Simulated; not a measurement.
# CSeSi at 2 levels of theory: results, times and hardware

CSeSi has 3 atoms, and is taken here with a charge of +1 and with spin multiplicity 2. A run at the CCSD(T)/def2-TZVP level (116 basis functions) finished in 90 s, on 1 thread of an AMD EPYC (Zen 3). Every run below took under five minutes.

Neighbour distances: Si–Se 2.52 Å, C–Se 1.77 Å, Si–C 1.89 Å. Single points, run with an electronic-structure code. Settings: unrestricted. Each one ran with 1 thread of an AMD EPYC (Zen 3).
- PBE0 (def2-TZVPD, 137 functions; also forces): 39 s; energy −2728.29683 hartree
- CCSD(T) (def2-TZVP, 116 functions; 15 frozen orbitals): 90 s; energy −2726.78639 hartree, correlation energy −0.50714 hartree

No ratio is drawn from the two times, since the runs differ in settings. ⟨S²⟩ of the unrestricted determinant reaches 1.13, against 0.75 for a pure spin state. The T1 diagnostic reaches 0.050, so coupled cluster is less dependable here than usual.

The CCSD(T)/def2-TZVP run was launched with `dft run input.yaml --threads 1 --pin off --max-ram 2610MiB --events-out events.jsonl --progress --plain --runs-dir runs`.

Each time is the wall time of a single run on a host shared with other jobs, which makes it rough. The times of the program are those of a development build of December 2026. Unless noted, its times include a search for a lower state from other starts. The results hold for the settings shown, and need not be converged.
